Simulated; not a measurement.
The cost of calculations on C7H10Ge

C7H10Ge has 18 atoms, and is taken here as neutral and with spin multiplicity 3, which need not be its ground state. A run at the PBE0-D4/def2-TZVP level (325 basis functions) finished in 12 s, on one NVIDIA H100 GPU and 2 threads of an AMD EPYC 7R13 (Zen 3).

Neighbour distances: Ge–C 1.95 Å, C–C 1.39 to 1.40 Å, Ge–H 1.54 Å, C–H 1.09 to 1.10 Å. Single points, computed with an electronic-structure code. Settings: def2-TZVP (325 functions); unrestricted; no search from other starts. Each run used one NVIDIA H100 GPU and 2 threads of an AMD EPYC 7R13 (Zen 3).

Method     Energy (hartree)  Wall time  Notes
PBE-D4     −2349.03864       9.6 s      started from an earlier run
r²SCAN-D4  −2349.54568       10 s       started from an earlier run
PBE0-D4    −2349.12860       12 s

No ratio to PBE-D4 is drawn for r²SCAN-D4 or PBE0-D4, because of different settings or a start from an earlier run.

The PBE0-D4 run was launched with:
    dft run in.yaml --threads 2 --pin off --events-out ev --progress --plain --max-ram 32768MiB --backend cuda --devices 0, --max-vram 18GiB

Times are wall-clock times, each measured once on a host shared with other jobs, which makes it rough. Other jobs may have used the GPU too. The program was a development build of December 2026, and later builds may differ in speed. The results hold for the settings shown, and need not be converged.
